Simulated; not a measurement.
# The cost of calculations on BSiCl

BSiCl has 3 atoms, and is taken here as neutral and with spin multiplicity 3, which need not be its ground state. A run at the CCSDT(Q)/cc-pVDZ level (50 basis functions) finished in 2.3 min, on 1 thread of an Intel Xeon at 2.5 GHz. Every run below took under five minutes.

Neighbour distances: Si–Cl 2.06 Å, B–Si 1.91 Å. Single points, run with an electronic-structure code. Settings: cc-pVDZ (50 functions). Each run used 1 thread of an Intel Xeon at 2.5 GHz.

| Method | Energy (hartree) | Correlation energy (hartree) | Dipole (D) | Wall time | Notes |
| --- | --- | --- | --- | --- | --- |
| BLYP | −774.39371 | – | – | 7.5 s | unrestricted |
| PBE | −774.03052 | – | – | 7.0 s | unrestricted |
| r²SCAN | −774.33301 | – | 0.46 | 11 s | unrestricted; also forces |
| HF | −773.00431 | – | – | 11 s | unrestricted |
| B3LYP | −774.43751 | – | – | 4.3 s | unrestricted |
| PBE0 | −774.09545 | – | 0.51 | 6.0 s | unrestricted; also forces |
| ωB97M-V | −774.35106 | – | 0.56 | 18 s | unrestricted; also forces |
| PBE-QIDH | −773.88113 | – | – | 11 s | 11 frozen orbitals; unrestricted |
| MP2 | −773.26506 | −0.26318 | – | 8.0 s | no frozen orbitals; restricted open-shell |
| RPA@PBE | −773.44288 | −0.47201 | – | 9.0 s | 11 frozen orbitals; unrestricted |
| SC-NEVPT2(2,4) | −773.24838 | – | – | 12 s | frozen core; restricted open-shell |
| BCCD(T) | −773.30661 | −0.30473 | – | 21 s | 11 frozen orbitals; restricted open-shell |
| CCSDT(Q) | −773.31003 | −0.30572 | – | 2.3 min | 11 frozen orbitals; unrestricted |

No ratio to PBE is drawn for the higher levels, because of different settings or searches for a lower state. The T1 diagnostic reaches 0.064, so coupled cluster is less dependable here than usual. A busy host probably lengthened the run of HF.

The CCSDT(Q) run was launched with `dft run in.yaml --threads 1 --pin off --events-out ev --progress --plain --max-ram 2393MiB`.

Each time is the wall time of a single run on a shared host, where other jobs can slow it. The program was a development build of December 2026, and later builds may differ in speed. Unless noted, its times include a search for a lower state from other starts. The results hold for the settings shown, and need not be converged.
